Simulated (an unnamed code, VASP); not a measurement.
# Ga10Si10C10N10 at 3 levels of theory: results, times and hardware

The system is an interface cell of composition Ga10Si10C10N10. A run at the HSE06 level (40 atoms, 3×4×1 k mesh) finished in 38 s in the unnamed code, on one NVIDIA H100 GPU and 4 threads of an AMD EPYC 7R13 (Zen 3).

Cell: 40 atoms, edges of 5.048, 3.076 and 27.346 Å, angles of 90°. Single points with forces, populations and analysis of states, run with the unnamed code. Settings: a 3×4×1 k mesh; no spin polarisation. Hardware for each run: one NVIDIA H100 GPU and 4 threads of an AMD EPYC 7R13 (Zen 3).
- r²SCAN (plane waves to 500 eV with PAW): 5.9 s; gap 2.31 eV, largest force 0.103 eV/Å
- HSE06 (plane waves to 420 eV with PAW): 38 s; gap 3.02 eV, largest force 0.130 eV/Å

No ratio is drawn from the two times, since the runs differ in settings.

Another structure of this composition: 40 atoms, edges of 5.223, 3.183 and 26.755 Å, angles of 90°. Single point with forces and stress, run with VASP 6.6.1. Settings: plane waves to 520 eV with PAW (C, Ga_d, N, Si); a 4×6×1 k mesh; no spin polarisation. PBEsol result: gap 1.98 eV, largest force 2.730 eV/Å.

The forces show that the atoms are well away from equilibrium.

The HSE06 run was launched with `dft run in.yaml --threads 4 --pin off --max-ram 42750MiB --runs-dir r --events-out ev --progress --plain --backend cuda --devices 0, --max-vram 37GiB`.

Times are wall-clock times, each measured once on a host shared with other jobs, which makes it rough. Other jobs may have used the GPU too. The times of the unnamed code are those of a development build of December 2026. Gaps lie between the cell's highest filled and lowest empty level on the k mesh. The results hold for the settings shown, and need not be converged.
